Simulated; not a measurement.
# GaGeHSF at 4 levels of theory: results, times and hardware

GaGeHSF has 5 atoms, and is taken here with a charge of +1 and with spin multiplicity 1. A run at the CCSD(T)/def2-SVP level (101 basis functions) took 14 s, on 1 thread of an Intel Xeon Platinum 8259CL (Cascade Lake).

Neighbour distances: Ge–S 2.20 Å, Ge–F 1.95 Å, Ga–F 2.01 Å, S–H 1.36 Å. Single points, run with an electronic-structure code. Each one ran with 1 thread of an Intel Xeon Platinum 8259CL (Cascade Lake).

| Method | Basis | Energy (hartree) | Correlation energy (hartree) | HOMO–LUMO gap (eV) | Wall time | Notes |
| --- | --- | --- | --- | --- | --- | --- |
| PBE0 | def2-TZVPD (203 functions) | −4499.64938 | – | 5.30 | 16 s | also forces |
| MP2 | def2-TZVPP (183 functions) | −4496.93069 | −0.83043 | – | 9.3 s | 24 frozen orbitals |
| CCSD(T) | def2-SVP (101 functions) | −4496.05828 | −0.73515 | – | 14 s | 24 frozen orbitals |

No ratio to PBE0/def2-TZVPD is drawn for MP2/def2-TZVPP or CCSD(T)/def2-SVP, since the runs differ in settings.

Another geometry was used too. Neighbour distances: Ge–S 2.19 Å, Ge–F 2.17 Å, Ga–F 2.19 Å, S–H 1.34 Å. Single point, computed with an electronic-structure code. Settings: def2-SVP (101 functions); no search from other starts. r²SCAN-D4 took 2.9 s on 1 thread of an Intel Xeon Platinum 8259CL (Cascade Lake). Result: energy −4499.52583 hartree, HOMO–LUMO gap 3.93 eV.

The CCSD(T)/def2-SVP run was launched with `dft run input.yaml --threads 1 --pin off --max-ram 2610MiB --events-out events.jsonl --progress --plain --runs-dir runs`.

Times are wall-clock times, each measured once on a shared host, where other jobs can slow it. The times of the program are those of a development build of December 2026. Unless noted, its times include a search for a lower state from other starts. Results belong to these settings; their convergence is not shown here.
